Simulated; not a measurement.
# The cost of calculations on GeH4F2

GeH4F2 has 7 atoms, and is taken here as neutral and with spin multiplicity 1. A geometry optimisation at the B3LYP/def2-SVP level (80 basis functions) finished in 32 s, on 1 thread of an Arm Neoverse V2.

Neighbour distances at the start: Ge–F 1.75 Å, Ge–H 1.53 to 1.55 Å, F–H 0.93 Å. No bond of normal length joins GeH3F and HF, which come within 1.86 Å. Geometry optimisation, run with an electronic-structure code. Settings: def2-SVP (80 functions). B3LYP took 32 s on 1 thread of an Arm Neoverse V2. Result: energy −2278.74343 hartree, dipole 2.80 D.

Neighbour distances at the start: Ge–F 1.76 Å, Ge–H 1.54 to 1.55 Å, F–H 0.93 Å. No bond of normal length joins GeH3F and HF, which come within 1.86 Å. Geometry optimisation, computed with an electronic-structure code. Settings: def2-SVP (80 functions). PBE took 20 s on 1 thread of an Arm Neoverse V1. Result: energy −2278.16686 hartree, dipole 2.89 D.

The B3LYP run was launched with `dft run input.yaml --threads 1 --pin off --max-ram 2048MiB --backend cpu --events-out ev --progress --plain --runs-dir out`.

Times are wall-clock times, each measured once on a shared host, where other jobs can slow it. The program was a development build of December 2026, and later builds may differ in speed. Unless noted, its times include a search for a lower state from other starts. Results belong to these settings; their convergence is not shown here.
